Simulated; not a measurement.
# How long does CCSD(T) take for Li11?

Li11 has 11 atoms, and is taken here with a charge of +1 and with spin multiplicity 1. A run at the CCSD(T)/def2-TZVPP level (209 basis functions) needed 4.5 min, on 4 threads of an Arm Neoverse V1, building on an earlier run. Every run below took under five minutes.

Neighbour distances: Li–Li 2.63 to 3.20 Å. Single points, run with an electronic-structure code. Settings: no search from other starts; started from an earlier run. Hardware for each run: 4 threads of an Arm Neoverse V1.
- PBE (def2-TZVP, 154 functions; also forces): 2.0 s; energy −82.32750 hartree, HOMO–LUMO gap 0.53 eV
- r²SCAN (def2-TZVP, 154 functions): 3.8 s; energy −82.51067 hartree, HOMO–LUMO gap 0.63 eV
- B3LYP (def2-TZVP, 154 functions): 2.1 s; energy −82.62413 hartree, HOMO–LUMO gap 1.28 eV
- PBE0 (def2-TZVP, 154 functions): 2.7 s; energy −82.37090 hartree, HOMO–LUMO gap 1.43 eV
- B2PLYP (def2-TZVP, 154 functions; no frozen orbitals): 3.0 s; energy −82.46581 hartree
- CCSD(T) (def2-TZVPP, 209 functions; no frozen orbitals): 4.5 min; energy −82.39483 hartree, correlation energy −0.61096 hartree

No ratio to PBE/def2-TZVP is drawn for the higher levels, since the runs differ in settings.

The CCSD(T)/def2-TZVPP run was launched with `dft run in.yaml --threads 4 --pin off --events-out ev --progress --plain --max-ram 3916MiB`.

Times are wall-clock times, each measured once on a shared host, where other jobs can slow it. The times of the program are those of a development build of December 2026. The results hold for the settings shown, and need not be converged.
